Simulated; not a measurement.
Timings for CH3OSi: PBE, CCSD(T) and more

CH3OSi has 6 atoms, and is taken here with a charge of +1 and with spin multiplicity 1. A run at the CCSD(T)/def2-TZVPP level (146 basis functions) needed 13 s, on 2 threads of an Arm Neoverse V1. Every run below took under a minute.

Neighbour distances: Si–O 1.57 Å, Si–C 1.73 Å, O–H 0.97 Å, C–H 1.09 Å. Single points, run with an electronic-structure code. Settings: def2-TZVPP (146 functions). Hardware for each run: 2 threads of an Arm Neoverse V1.

Method     Energy (hartree)  Correlation energy (hartree)  HOMO–LUMO gap (eV)  Wall time  Notes
PBE-D4     −404.05882        –                             –                   1.1 s
r²SCAN-D4  −404.24539        –                             –                   2.5 s
B3LYP-D4   −404.36114        –                             –                   1.6 s
PBE0-D4    −404.08004        –                             3.91                1.4 s
ωB97M-V    −404.27096        –                             –                   5.5 s
CCSD(T)    −403.67604        −0.54240                      –                   13 s       7 frozen orbitals

With matching settings and hardware, r²SCAN-D4 took about 2.2 times as long as PBE-D4, ωB97M-V about 4.8 times and CCSD(T) about 11 times.

The CCSD(T) run was launched with:
    dft run in.yaml --threads 2 --pin off --events-out ev --progress --plain --max-ram 4352MiB

Each time is the wall time of a single run on a shared host, where other jobs can slow it. The program was a development build of December 2026, and later builds may differ in speed. Unless noted, its times include a search for a lower state from other starts. The results hold for the settings shown, and need not be converged.
